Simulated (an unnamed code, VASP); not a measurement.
# The cost of calculations on MgSe2

The system is a crystal of composition MgSe2. A relaxation of cell and atoms at the r²SCAN+rVV10 level (6 atoms, 6×6×6 k mesh) took 30 min in VASP, with 1 MPI rank on an Intel Xeon.

Starting cell: 6 atoms, space group I-42d, edges of 5.438 Å, angles of 114.3°, 114.3° and 100.1°, 20.23 Å³ per atom. Relaxation of cell and atoms, computed with VASP 6.6.1. Settings: plane waves to 660 eV with PAW (Mg, Se); a 6×6×6 k mesh; no spin polarisation. r²SCAN+rVV10 took 30 min with 1 MPI rank on an Intel Xeon. Result: relaxed volume 20.81 Å³/atom, no gap.

The time of r²SCAN+rVV10 includes a first relaxation with PBE, which took 5.1 min.

Starting cell: 6 atoms, space group P1, edges of 5.482, 5.497 and 5.485 Å, angles of 114.6°, 115.2° and 99.6°, 20.58 Å³ per atom. Relaxation of cell and atoms, run with the unnamed code. Further output: fields on a grid. Settings: plane waves to 420 eV with PAW; a 4×4×4 k mesh; no spin polarisation; PBEsol. Result: relaxed volume 21.72 Å³/atom, gap 0.84 eV.

Each step of the r²SCAN+rVV10 run was launched with `mpirun -np 1 vasp_std > vasp.out`.

Each time is the wall time of a single run on a host shared with other jobs, which makes it rough. Gaps are read on the k mesh, which can miss the band edges. The results hold for the settings shown, and need not be converged.
